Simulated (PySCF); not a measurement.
# What M06-L and CAM-B3LYP cost for SmN3H9

SmN3H9 has 13 atoms, and is taken here with a charge of +2 and with spin multiplicity 1. A run at the CAM-B3LYP level (118 basis functions) took 9.6 s in PySCF, on 2 threads of an Arm Neoverse V2, building on an earlier run.

Neighbour distances: Sm–N 2.68 Å, N–H 1.03 Å. Single points with forces, computed with PySCF 2.14.0. Settings: Sm lcecp-0-SVP with ECP52, N def2-SVP, H def2-SVP (118 functions); density fitting; 6 f electrons in the core, outside the multiplicity; started from an earlier run. Hardware for each run: 2 threads of an Arm Neoverse V2.

| Method | Energy (hartree) | HOMO–LUMO gap (eV) | Wall time |
| --- | --- | --- | --- |
| M06-L | −197.97606 | 7.10 | 13 s |
| CAM-B3LYP | −197.86630 | 10.50 | 9.6 s |

No ratio is drawn from the two times, because of a start from an earlier run.

The CAM-B3LYP run was launched with `OMP_NUM_THREADS=2 python run.py`.

Each time is the wall time of a single run on a host shared with other jobs, which makes it rough. The results hold for the settings shown, and need not be converged.
